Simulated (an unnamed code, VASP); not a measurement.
# How long does r²SCAN take for CdGa2S4?

The system is a crystal of composition CdGa2S4. A run at the r²SCAN level (7 atoms, 5×5×5 k mesh) needed 9.6 min in VASP, with 1 MPI rank on an Intel Xeon Platinum 8375C (Ice Lake).

Starting cell: 7 atoms, space group I-4, edges of 6.466 Å, angles of 128.8°, 128.8° and 75.4°, 22.85 Å³ per atom. Relaxation of cell and atoms, computed with the unnamed code. Settings: plane waves to 420 eV with PAW; an 8×8×8 k mesh; no spin polarisation; PBE. Result: relaxed volume 23.60 Å³/atom, gap 2.09 eV.

Another cell: 7 atoms, space group I-4, edges of 5.591, 5.591 and 6.413 Å, angles of 64.2°, 64.2° and 90°, 22.55 Å³ per atom. Single point with forces, stress and fields on a grid, run with VASP 6.6.1. Settings: plane waves to 550 eV with PAW (Cd, Ga_d, S); a 5×5×5 k mesh; no spin polarisation. r²SCAN took 9.6 min with 1 MPI rank on an Intel Xeon Platinum 8375C (Ice Lake). Result: gap 2.62 eV, pressure −1.0 GPa, largest force 0.609 eV/Å.

The forces show that the atoms are well away from equilibrium. The time of r²SCAN includes a first step with PBE, which took 3.0 min.

Each step of the r²SCAN run was launched with `mpirun -np 1 vasp_std > vasp.out`.

Times are wall-clock times, each measured once on a shared host, where other jobs can slow it. The unnamed code was a development build of December 2026. Gaps are read on the k mesh, which can miss the band edges. The results hold for the settings shown, and need not be converged.
